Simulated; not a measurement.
# How long does CCSD(T) take for C8H17N3Ti?

C8H17N3Ti (SMILES C[N](C)[Ti]1234([NH2])([NH2])[CH]5[CH]1[CH]2[C]3(C)[CH]54) has 29 atoms, and is taken here as neutral and with spin multiplicity 1. A run at the CCSD(T)/def2-TZVPP level (643 basis functions) finished in 3.3 min, on one NVIDIA H100 GPU and 11 threads of an AMD EPYC 7R13 (Zen 3). Every run below took under five minutes.

Neighbour distances include: Ti–N 1.91 Å, Ti–C 2.34 to 2.41 Å, C–N 1.44 Å, C–C 1.41 to 1.49 Å. Single points, run with an electronic-structure code. Each run used one NVIDIA H100 GPU and 11 threads of an AMD EPYC 7R13 (Zen 3).

| Method | Basis | Energy (hartree) | Correlation energy (hartree) | HOMO–LUMO gap (eV) | Dipole (D) | Wall time | Notes |
| --- | --- | --- | --- | --- | --- | --- | --- |
| BLYP-D4 | def2-TZVPP (643 functions) | −1328.98174 | – | 3.05 | – | 2.6 s |  |
| revPBE-D4 | def2-TZVPP (643 functions) | −1328.95638 | – | 3.08 | – | 2.5 s |  |
| B97M-V | def2-TZVPP (643 functions) | −1328.89527 | – | 3.44 | – | 3.8 s |  |
| r²SCAN-D4 | def2-TZVPP (643 functions) | −1328.82096 | – | 3.35 | 0.33 | 3.2 s | also forces |
| HSE06-D4 | def2-TZVPP (643 functions) | −1328.31719 | – | 4.41 | – | 3.2 s |  |
| PBE0-D4 | def2-TZVPP (643 functions) | −1328.35482 | – | 5.19 | – | 2.7 s |  |
| r²SCANh-D4 | def2-TZVPP (643 functions) | −1328.78098 | – | 4.16 | – | 2.9 s |  |
| B2PLYP | def2-TZVPP (643 functions) | −1328.52580 | – | – | – | 4.4 s | 16 frozen orbitals |
| MP2 | def2-QZVPP (1230 functions) | −1327.50789 | −2.63587 | – | – | 9.0 s | 16 frozen orbitals |
| RPA@PBE | def2-TZVPP (643 functions) | −1328.58005 | −3.91310 | – | – | 6.0 s | 16 frozen orbitals |
| CCSD(T) | def2-TZVPP (643 functions) | −1327.48239 | −2.64658 | – | – | 3.3 min | 16 frozen orbitals |

No ratio to BLYP-D4/def2-TZVPP is drawn for the higher levels, because of different settings or a GPU on a shared host.

The CCSD(T)/def2-TZVPP run was launched with `dft run in.yaml --threads 11 --pin off --events-out ev --progress --plain --max-ram 120832MiB --backend cuda --devices 0, --max-vram 75GiB`.

Each time is the wall time of a single run on a host shared with other jobs, which makes it rough. The times of the program are those of a development build of December 2026. Unless noted, its times include a search for a lower state from other starts. Results belong to these settings; their convergence is not shown here.
